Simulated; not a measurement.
# What BLYP and CCSD(T) cost for CH7InSi

CH7InSi (SMILES [SiH3][CH2][InH2]) has 10 atoms, and is taken here as neutral and with spin multiplicity 1. A run at the CCSD(T)/def2-TZVPP level (221 basis functions) needed 2.7 min, on 2 threads of an Arm Neoverse V1.

Neighbour distances include: In–C 2.16 Å, Si–C 1.86 Å, In–H 1.73 Å, Si–H 1.49 Å. Single points, computed with an electronic-structure code. Settings: core potential. Hardware for each run: 2 threads of an Arm Neoverse V1.

| Method | Basis | Energy (hartree) | Correlation energy (hartree) | HOMO–LUMO gap (eV) | Dipole (D) | Wall time | Notes |
| --- | --- | --- | --- | --- | --- | --- | --- |
| BLYP-D4 | def2-TZVPP (221 functions) | −521.86278 | – | 3.89 | – | 4.0 s |  |
| revPBE-D4 | def2-TZVPP (221 functions) | −521.92795 | – | 4.08 | – | 3.4 s |  |
| B97M-V | def2-TZVPP (221 functions) | −521.86715 | – | 4.30 | – | 16 s |  |
| r²SCAN-D4 | def2-TZVPP (221 functions) | −521.94996 | – | 4.51 | 1.06 | 8.5 s | also forces |
| HSE06-D4 | def2-TZVPP (221 functions) | −521.74882 | – | 5.10 | – | 5.5 s |  |
| PBE0-D4 | def2-TZVPP (221 functions) | −521.76062 | – | 5.85 | – | 4.9 s |  |
| r²SCANh-D4 | def2-TZVPP (221 functions) | −521.93401 | – | 5.18 | – | 9.0 s |  |
| PBE-QIDH | def2-TZVPP (221 functions) | −521.46144 | – | – | – | 9.0 s | 10 frozen orbitals |
| MP2 | def2-QZVPP (419 functions) | −520.90816 | −0.81572 | – | – | 29 s | 10 frozen orbitals |
| RPA@PBE | def2-TZVPP (221 functions) | −521.05071 | −1.02028 | – | – | 9.0 s | 10 frozen orbitals |
| CCSD(T) | def2-TZVPP (221 functions) | −520.74692 | −0.66709 | – | – | 2.7 min | 10 frozen orbitals |

With matching settings and hardware, PBE-QIDH/def2-TZVPP took about 2.2 times as long as BLYP-D4/def2-TZVPP, RPA@PBE/def2-TZVPP about 2.2 times and CCSD(T)/def2-TZVPP about 41 times. No ratio to BLYP-D4/def2-TZVPP is drawn for r²SCAN-D4/def2-TZVPP or MP2/def2-QZVPP, since the runs differ in settings.

The CCSD(T)/def2-TZVPP run was launched with `dft run in.yaml --threads 2 --pin off --events-out ev --progress --plain --max-ram 4352MiB`.

Times are wall-clock times, each measured once on a shared host, where other jobs can slow it. The program was a development build of December 2026, and later builds may differ in speed. Unless noted, its times include a search for a lower state from other starts. Results belong to these settings; their convergence is not shown here.
